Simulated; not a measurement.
# How long does r²SCAN take for LiAlGe?

The system is a crystal of composition LiAlGe. A relaxation of cell and atoms at the r²SCAN level (3 atoms, 14×14×14 k mesh) finished in 51 s, on 1 thread of an Arm Neoverse V2.

Starting cell: 3 atoms, space group F-43m, edges of 4.211 Å, angles of 60°, 17.61 Å³ per atom. Relaxations of cell and atoms, computed with an electronic-structure code. Settings: a 14×14×14 k mesh; no spin polarisation.

| Method | Basis | Relaxed volume (Å³/atom) | Gap (eV) | Wall time | Hardware |
| --- | --- | --- | --- | --- | --- |
| PBE | PAW, 420 eV | 18.13 | 0.05 | 35 s | 1 thread, Arm Neoverse V1 |
| r²SCAN | PAW, 500 eV | 17.72 | 0.30 | 51 s | 1 thread, Arm Neoverse V2 |

No ratio is drawn from the two times, since the runs differ in hardware and settings.

The r²SCAN run was launched with `dft run input.yaml --threads 1 --pin off --max-ram 2560MiB --backend cpu --events-out ev --progress --plain --runs-dir out`.

Each time is the wall time of a single run on a shared host, where other jobs can slow it. The times of the program are those of a development build of December 2026. Gaps are read on the k mesh, which can miss the band edges. The results hold for the settings shown, and need not be converged.
